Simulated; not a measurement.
# What HF and r²SCAN cost for AlSi2H2

AlSi2H2 (SMILES [Al][Si][SiH].[H]) has 5 atoms, and is taken here as neutral and with spin multiplicity 2. A run at the r²SCAN-D4/def2-SVP level (64 basis functions) needed 3.9 s, on 1 thread of an Intel Xeon Platinum 8488C (Sapphire Rapids).

Neighbour distances: Si–Si 2.25 Å, Al–Si 2.44 Å, Si–H 1.53 Å. No bond of normal length joins AlSi2H and H, which come within 1.99 Å. Single points, computed with an electronic-structure code. Settings: unrestricted. Hardware for each run: 1 thread of an Intel Xeon Platinum 8488C (Sapphire Rapids).

| Method | Basis | Energy (hartree) | Wall time | Notes |
| --- | --- | --- | --- | --- |
| r²SCAN-D4 | def2-SVP (64 functions) | −822.12152 | 3.9 s | no search from other starts |
| HF | STO-3G (29 functions) | −811.11883 | 0.93 s |  |

No ratio is drawn from the two times, since the runs differ in settings. ⟨S²⟩ of the unrestricted determinant reaches 1.01, against 0.75 for a pure spin state.

The r²SCAN-D4/def2-SVP run was launched with `dft run input.yaml --threads 1 --pin off --max-ram 2610MiB --events-out events.jsonl --progress --plain --runs-dir runs`.

Times are wall-clock times, each measured once on a host shared with other jobs, which makes it rough. The program was a development build of December 2026, and later builds may differ in speed. Unless noted, its times include a search for a lower state from other starts. The results hold for the settings shown, and need not be converged.
